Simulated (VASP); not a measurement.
Timings for RbCdN3O6: PBE and r²SCAN

The system is a disordered cell of composition RbCdN3O6. A run at the r²SCAN level (11 atoms, 4×4×3 shifted k mesh) finished in 20 min in VASP, with 1 MPI rank on an Intel Xeon Platinum 8259CL (Cascade Lake).

Cell: 11 atoms, edges of 5.633, 5.513 and 5.739 Å, angles of 93.5°, 87.1° and 89.2°, 16.15 Å³ per atom. Single point with forces and stress, run with VASP 6.6.1. Settings: plane waves to 520 eV with PAW (Cd, N, O, Rb_sv); a 3×3×3 k mesh; no spin polarisation. PBE took 2.0 min with 1 MPI rank on an Intel Xeon Platinum 8559C (Emerald Rapids). Result: gap 0.09 eV, pressure −12.3 GPa, largest force 7.769 eV/Å.

The forces show that the atoms are well away from equilibrium.

Another structure of this composition: 11 atoms, edges of 5.181, 5.489 and 5.573 Å, angles of 93.7°, 92.3° and 92.3°, 14.35 Å³ per atom. Single point with forces and stress, run with VASP 6.6.1. Settings: plane waves to 520 eV with PAW (Cd, N, O, Rb_sv); a 4×4×3 shifted k mesh; no spin polarisation. r²SCAN took 20 min with 1 MPI rank on an Intel Xeon Platinum 8259CL (Cascade Lake). Result: no gap, pressure −13.9 GPa, largest force 3.922 eV/Å.

The forces show that the atoms are well away from equilibrium. The time of r²SCAN includes a first step with PBE, which took 6.0 min.

Each step of the r²SCAN run was launched with:
    mpirun -np 1 vasp_std > vasp.out

Each time is the wall time of a single run on a shared host, where other jobs can slow it. Gaps lie between the cell's highest filled and lowest empty level on the k mesh. The results hold for the settings shown, and need not be converged.
